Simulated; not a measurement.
# KBr2: results and run times by method

KBr2 (SMILES BrBr.[K+]) has 3 atoms, and is taken here with a charge of +1 and with spin multiplicity 1. A run at the CCSD(T)/def2-TZVPPD level (150 basis functions) needed 9.5 s, on 4 threads of an Arm Neoverse V2. Every run below took under ten seconds.

Neighbour distances: Br–Br 2.29 Å. No bond of normal length joins K and Br2, which come within 6.72 Å. Single points, computed with an electronic-structure code. Settings: def2-TZVPPD (150 functions). Each one ran with 4 threads of an Arm Neoverse V2.

| Method | Energy (hartree) | Correlation energy (hartree) | HOMO–LUMO gap (eV) | Wall time | Notes |
| --- | --- | --- | --- | --- | --- |
| PBE-D4 | −5747.06547 | – | – | 1.3 s |  |
| r²SCAN-D4 | −5747.98764 | – | – | 2.8 s |  |
| B3LYP-D4 | −5748.12556 | – | – | 2.0 s |  |
| PBE0-D4 | −5747.28956 | – | 4.54 | 2.1 s |  |
| ωB97M-V | −5747.74136 | – | – | 6.5 s |  |
| CCSD(T) | −5744.57480 | −0.74514 | – | 9.5 s | 23 frozen orbitals |

On like hardware and at like settings, r²SCAN-D4 took about 2.1 times as long as PBE-D4, ωB97M-V about 5.0 times and CCSD(T) about 7.3 times.

The CCSD(T) run was launched with `dft run in.yaml --threads 4 --pin off --events-out ev --progress --plain --max-ram 9574MiB`.

Each time is the wall time of a single run on a shared host, where other jobs can slow it. The program was a development build of December 2026, and later builds may differ in speed. Unless noted, its times include a search for a lower state from other starts. Results belong to these settings; their convergence is not shown here.
